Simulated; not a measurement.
# The cost of calculations on AgF2

The system is a crystal of composition AgF2. A relaxation of cell and atoms at the r²SCAN level (12 atoms, 8×6×6 k mesh) finished in 9.8 min, on 4 threads of an Arm Neoverse V2.

Starting cell: 12 atoms, space group Pbca, edges of 5.266, 5.700 and 6.058 Å, angles of 90°, 15.15 Å³ per atom. Relaxations of cell and atoms, computed with an electronic-structure code. Further output: populations. Settings: an 8×6×6 k mesh; spin-polarised.
- PBE-D3(BJ) (plane waves to 420 eV with PAW): 33 min on 1 thread of an Arm Neoverse V1; relaxed volume 14.55 Å³/atom, gap 0.21 eV
- r²SCAN (plane waves to 500 eV with PAW): 9.8 min on 4 threads of an Arm Neoverse V2; relaxed volume 13.94 Å³/atom, gap 0.75 eV

No cost ratio is given, since the runs differ in hardware and settings.

The r²SCAN run was launched with `dft run input.yaml --threads 4 --pin off --max-ram 8192MiB --backend cpu --events-out ev --progress --plain --runs-dir out`.

Times are wall-clock times, each measured once on a shared host, where other jobs can slow it. The times of the program are those of a development build of December 2026. With spin, its times can include a search for a lower state. Gaps are read on the k mesh, which can miss the band edges. Some runs may not have reached the lowest state. The results hold for the settings shown, and need not be converged.
